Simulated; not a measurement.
# C5H5F3O: results and run times by method

C5H5F3O (SMILES FC1=C(F)C(F)CCO1) has 14 atoms, and is taken here as neutral and with spin multiplicity 1. A run at the r²SCAN-D4/def2-SVP level (151 basis functions) took 2.1 s, on 4 threads of an Arm Neoverse V1. Every run below took under ten seconds.

Neighbour distances: C–F 1.33 to 1.38 Å, C–O 1.34 to 1.42 Å, C–C 1.33 to 1.53 Å, C–H 1.09 to 1.10 Å. Single points, run with an electronic-structure code. Hardware for each run: 4 threads of an Arm Neoverse V1.

| Method | Basis | Energy (hartree) | Wall time | Notes |
| --- | --- | --- | --- | --- |
| r²SCAN-D4 | def2-SVP (151 functions) | −567.54299 | 2.1 s | no search from other starts |
| HF | STO-3G (50 functions) | −557.87797 | 0.22 s |  |

No cost ratio is given, since the runs differ in settings.

The r²SCAN-D4/def2-SVP run was launched with `dft run input.yaml --threads 4 --pin off --max-ram 7830MiB --events-out events.jsonl --progress --plain --runs-dir runs`.

Times are wall-clock times, each measured once on a host shared with other jobs, which makes it rough. The program was a development build of December 2026, and later builds may differ in speed. Unless noted, its times include a search for a lower state from other starts. The results hold for the settings shown, and need not be converged.
